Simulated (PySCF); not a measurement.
# The cost of calculations on C11H13O2P

C11H13O2P (SMILES O=C1CCP(=O)(c2ccccc2)CC1) has 27 atoms, and is taken here as neutral and with spin multiplicity 1. An NMR calculation at the PBE0/pcSseg-1 level (310 basis functions) took 2.4 min in PySCF, on 1 thread of an Arm Neoverse V1. Every run below took under five minutes.

Neighbour distances include: P–O 1.50 Å, C–P 1.81 to 1.82 Å, C–O 1.21 Å, C–C 1.39 to 1.53 Å. NMR calculations, run with PySCF 2.14.0 (with in-house routines). Settings: pcSseg-1 (310 functions); density fitting. Each run used 1 thread of an Arm Neoverse V1.
- PBE: 2.4 min; mean C shielding 74.2 ppm, mean H shielding 26.75 ppm, HOMO–LUMO gap 3.69 eV
- PBE0 (also field gradients and fields on a grid): 2.4 min; mean C shielding 78.0 ppm, mean H shielding 26.83 ppm, HOMO–LUMO gap 6.14 eV

No cost ratio is given, since the runs differ in settings.

Each time is the wall time of a single run on a shared host, where other jobs can slow it. The results hold for the settings shown, and need not be converged.
